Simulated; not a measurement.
# Timings for C3H7BOS: HF and r²SCAN

C3H7BOS (SMILES [BH2-]1[SH+]C12CCO2) has 13 atoms, and is taken here as neutral and with spin multiplicity 1. A run at the r²SCAN-D4/def2-SVP level (123 basis functions) took 2.0 s, on 2 threads of an Intel Xeon Platinum 8375C (Ice Lake). Every run below took under ten seconds.

Neighbour distances include: C–S 1.96 Å, B–S 2.01 Å, C–O 1.38 to 1.43 Å, C–C 1.52 to 1.53 Å. Single points, computed with an electronic-structure code. Hardware for each run: 2 threads of an Intel Xeon Platinum 8375C (Ice Lake).
- r²SCAN-D4 (def2-SVP, 123 functions; no search from other starts): 2.0 s; energy −616.29926 hartree, HOMO–LUMO gap 5.35 eV
- HF (STO-3G, 41 functions): 0.24 s; energy −607.66306 hartree

No ratio is drawn from the two times, since the runs differ in settings.

The r²SCAN-D4/def2-SVP run was launched with `dft run input.yaml --threads 2 --pin off --max-ram 5220MiB --events-out events.jsonl --progress --plain --runs-dir runs`.

Times are wall-clock times, each measured once on a shared host, where other jobs can slow it. The program was a development build of December 2026, and later builds may differ in speed. Unless noted, its times include a search for a lower state from other starts. Results belong to these settings; their convergence is not shown here.
